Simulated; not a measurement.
Hf31GeO63: results and run times by method

The system is a supercell of composition Hf31GeO63. A run at the HSE06 level (95 atoms, 1×1×1 k mesh) took 38 s, on one NVIDIA H100 GPU and 4 threads of an AMD EPYC 7R13 (Zen 3). Every run below took under a minute.

Cell: 95 atoms, edges of 10.323, 10.425 and 10.705 Å, angles of 90°, 99.7° and 90°, 11.96 Å³ per atom. Single points with forces, computed with an electronic-structure code. Settings: no spin polarisation. Hardware for each run: one NVIDIA H100 GPU and 4 threads of an AMD EPYC 7R13 (Zen 3).

Method  Basis                         k mesh         Gap (eV)  Largest force (eV/Å)  Wall time
PBE     PAW (an earlier set), 420 eV  1×1×1 shifted  2.46      0.038                 5.0 s
r²SCAN  PAW (an earlier set), 500 eV  1×1×1          2.83      0.535                 4.4 s
HSE06   PAW (an earlier set), 420 eV  1×1×1          3.52      0.566                 38 s

No ratio to PBE is drawn for r²SCAN or HSE06, since the runs differ in settings.

Times are wall-clock times, each measured once on a host shared with other jobs, which makes it rough. Other jobs may have used the GPU too. The program was a development build of December 2026, and later builds may differ in speed. Gaps lie between the cell's highest filled and lowest empty level on the k mesh. Results belong to these settings; their convergence is not shown here.
